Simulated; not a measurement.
# What BLYP and B3LYP cost for BHCl2F

BHCl2F has 5 atoms, and is taken here as neutral and with spin multiplicity 2. A geometry optimisation at the B3LYP/def2-SVPD level (105 basis functions) took 88 s, on 4 threads of an AMD EPYC 7571. Every run below took under five minutes.

Neighbour distances at the start: B–Cl 1.76 Å, B–F 1.32 Å, B–H 1.19 Å. No bond of normal length joins BHClF and Cl, which come within 2.71 Å. Geometry optimisation, computed with an electronic-structure code. Settings: def2-SVPD (105 functions); unrestricted. B3LYP took 88 s on 4 threads of an AMD EPYC 7571. Result: energy −1045.39243 hartree, dipole 0.95 D.

Neighbour distances at the start: B–Cl 1.76 Å, B–F 1.32 Å, B–H 1.20 Å. No bond of normal length joins BHClF and Cl, which come within 2.57 Å. Geometry optimisation, computed with an electronic-structure code. Settings: def2-SVP (69 functions); unrestricted. BLYP took 58 s on 2 threads of an Arm Neoverse V2. Result: energy −1045.33116 hartree, dipole 0.86 D.

The B3LYP/def2-SVPD run was launched with `dft run input.yaml --threads 4 --pin off --max-ram 5120MiB --backend cpu --events-out ev --progress --plain --runs-dir out`.

Each time is the wall time of a single run on a shared host, where other jobs can slow it. The times of the program are those of a development build of December 2026. Unless noted, its times include a search for a lower state from other starts. Results belong to these settings; their convergence is not shown here.
